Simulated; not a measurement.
What HF and r²SCAN cost for CH6LiSbSi

CH6LiSbSi has 10 atoms, and is taken here as neutral and with spin multiplicity 1. A run at the r²SCAN-D4/def2-SVP level (97 basis functions) took 2.3 s, on 2 threads of an Arm Neoverse V2. Every run below took under ten seconds.

Neighbour distances include: Si–Sb 2.55 Å, C–Sb 2.15 Å, Li–Sb 2.86 Å, Li–Si 2.62 Å. Single points, run with an electronic-structure code. Each one ran with 2 threads of an Arm Neoverse V2.

Method     Basis                    Energy (hartree)  Wall time  Notes
r²SCAN-D4  def2-SVP (97 functions)  −578.75551        2.3 s      no search from other starts; core potential
HF         STO-3G (52 functions)    −6585.12339       0.36 s

No ratio is drawn from the two times, since the runs differ in settings.

The r²SCAN-D4/def2-SVP run was launched with:
    dft run input.yaml --threads 2 --pin off --max-ram 4350MiB --events-out events.jsonl --progress --plain --runs-dir runs

Each time is the wall time of a single run on a host shared with other jobs, which makes it rough. The program was a development build of December 2026, and later builds may differ in speed. Unless noted, its times include a search for a lower state from other starts. The results hold for the settings shown, and need not be converged.
